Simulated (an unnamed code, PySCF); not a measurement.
# The cost of calculations on C4H9BO3

C4H9BO3 (SMILES COB1OCCCO1) has 17 atoms, and is taken here as neutral and with spin multiplicity 1. A run at the CCSD(T)/def2-SVP level (157 basis functions) took 56 s in the unnamed code, on 4 threads of an Arm Neoverse V1.

Neighbour distances: C–O 1.40 to 1.41 Å, B–O 1.35 to 1.37 Å, C–C 1.52 Å, C–H 1.10 to 1.11 Å. NMR calculations, run with PySCF 2.14.0 (with in-house routines). Settings: pcSseg-1 (181 functions); density fitting. Hardware for each run: 1 thread of an Arm Neoverse V2.
- KT3: mean C shielding 129.2 ppm, mean H shielding 27.96 ppm, HOMO–LUMO gap 6.75 eV
- PBE0 (continuum solvent, chloroform): mean C shielding 132.3 ppm, mean H shielding 27.86 ppm, HOMO–LUMO gap 9.43 eV

Another geometry was used too. Neighbour distances: C–O 1.41 to 1.42 Å, B–O 1.36 to 1.37 Å, C–C 1.52 Å, C–H 1.10 to 1.11 Å. Single points, run with the unnamed code. Each one ran with 4 threads of an Arm Neoverse V1.
- MP2 (def2-TZVPP, 374 functions; 8 frozen orbitals): 11 s; energy −407.76266 hartree, correlation energy −1.46834 hartree
- CCSD(T) (def2-SVP, 157 functions; 8 frozen orbitals): 56 s; energy −407.10111 hartree, correlation energy −1.27677 hartree

No cost ratio is given, since the runs differ in settings.

Another geometry was used too. Neighbour distances: C–O 1.41 Å, B–O 1.35 to 1.38 Å, C–C 1.53 Å, C–H 1.09 to 1.10 Å. Single point, run with the unnamed code. Settings: def2-SVP (157 functions); no search from other starts. r²SCAN-D4 took 1.9 s on 4 threads of an Arm Neoverse V1. Result: energy −407.97166 hartree.

The CCSD(T)/def2-SVP run was launched with `dft run input.yaml --threads 4 --pin off --max-ram 7830MiB --events-out events.jsonl --progress --plain --runs-dir runs`.

Times are wall-clock times, each measured once on a shared host, where other jobs can slow it. The unnamed code was a development build of December 2026, and later builds may differ in speed. Unless noted, its times include a search for a lower state from other starts. Results belong to these settings; their convergence is not shown here.
